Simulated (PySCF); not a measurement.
# How long does CCSD take for CdBrCl?

CdBrCl (SMILES [Cl][Cd][Br]) has 3 atoms, and is taken here as neutral and with spin multiplicity 1. A run at the CCSD/def2-SVP level (81 basis functions) took 29 s in PySCF, on 1 thread of an Intel Xeon at 2.5 GHz (Skylake/Cascade Lake). Every run below took under a minute.

Neighbour distances: Cd–Br 2.40 Å, Cd–Cl 2.27 Å. Single points, computed with PySCF 2.14.0. Settings: def2-SVP (81 functions); core potential. Each one ran with 1 thread of an Intel Xeon at 2.5 GHz (Skylake/Cascade Lake).

| Method | Energy (hartree) | Correlation energy (hartree) | HOMO–LUMO gap (eV) | Dipole (D) | Wall time | Notes |
| --- | --- | --- | --- | --- | --- | --- |
| TPSS | −3201.58953 | – | 4.38 | 0.21 | 52 s | also forces |
| HF | −3198.40171 | – | 12.17 | 0.14 | 18 s | also forces |
| B3LYP | −3201.82248 | – | 5.67 | 0.20 | 42 s | also forces |
| PBE0 | −3201.27432 | – | 6.26 | 0.20 | 39 s | also forces |
| CCSD | −3199.12112 | −0.71941 | – | – | 29 s | 14 frozen orbitals |

At the same numerical settings on the same kind of machine, PBE0 took about 0.75 times as long as TPSS. A ratio under one can come from fewer iterations or a quieter host. No ratio to TPSS is drawn for CCSD, since the runs differ in settings.

The CCSD run was launched with `OMP_NUM_THREADS=1 python calc.py`.

Each time is the wall time of a single run on a shared host, where other jobs can slow it. Results belong to these settings; their convergence is not shown here.
